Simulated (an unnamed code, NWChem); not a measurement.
# CaBr at 2 levels of theory: results, times and hardware

CaBr has 2 atoms, and is taken here with a charge of −1 and with spin multiplicity 1. A run at the MP2/cc-pVTZ/cc-pVTZ-PP level (82 basis functions) finished in 2.2 min in NWChem, on 1 thread of an Intel Xeon 6975P-C (Granite Rapids).

Neighbour distances: Ca–Br 2.61 Å. Single point, computed with the unnamed code. Settings: def2-TZVPD (93 functions); no search from other starts. PBE0 result: energy −3251.37186 hartree.

A busy host probably lengthened the run of PBE0.

Another geometry was used too. Neighbour distances: Ca–Br 2.63 Å. Single point, computed with NWChem 7.3.0. Settings: cc-pVTZ/cc-pVTZ-PP (82 functions); core potential. MP2 (9 frozen orbitals) took 2.2 min on 1 thread of an Intel Xeon 6975P-C (Granite Rapids). Result: energy −1092.80564 hartree, correlation energy −0.42217 hartree.

The MP2/cc-pVTZ/cc-pVTZ-PP run was launched with `python run.py`.

Times are wall-clock times, each measured once on a shared host, where other jobs can slow it. Results belong to these settings; their convergence is not shown here.
